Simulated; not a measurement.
# Timings for Hf3Si2: PBE, CCSD(T) and more

Hf3Si2 has 5 atoms, and is taken here as neutral and with spin multiplicity 1. A run at the CCSD(T)/def2-TZVP level (194 basis functions) took 2.6 min, on 4 threads of an Arm Neoverse V2, building on an earlier run. Every run below took under five minutes.

Neighbour distances: Hf–Hf 2.78 to 2.93 Å, Hf–Si 2.60 to 2.65 Å, Si–Si 2.38 Å. Single points, run with an electronic-structure code. Settings: def2-TZVP (194 functions); no search from other starts; core potential; started from an earlier run. Hardware for each run: 4 threads of an Arm Neoverse V2.

| Method | Energy (hartree) | Correlation energy (hartree) | HOMO–LUMO gap (eV) | Dipole (D) | Wall time | Notes |
| --- | --- | --- | --- | --- | --- | --- |
| PBE-D4 | −722.69888 | – | 0.23 | 4.76 | 4.0 s | also forces |
| r²SCAN-D4 | −722.88949 | – | 0.46 | – | 8.0 s |  |
| BHLYP-D4 | −722.50473 | – | 2.93 | – | 14 s |  |
| CAM-B3LYP-D4 | −722.66860 | – | 3.48 | – | 14 s |  |
| PBE0-D4 | −722.60427 | – | 1.62 | – | 6.5 s |  |
| CCSD(T) | −721.22950 | −1.24145 | – | – | 2.6 min | 10 frozen orbitals |

No ratio to PBE-D4 is drawn for the higher levels, since the runs differ in settings. The T1 diagnostic reaches 0.063, so coupled cluster is less dependable here than usual.

The CCSD(T) run was launched with `dft run in.yaml --threads 4 --pin off --events-out ev --progress --plain --max-ram 4787MiB`.

Times are wall-clock times, each measured once on a host shared with other jobs, which makes it rough. The program was a development build of December 2026, and later builds may differ in speed. The results hold for the settings shown, and need not be converged.
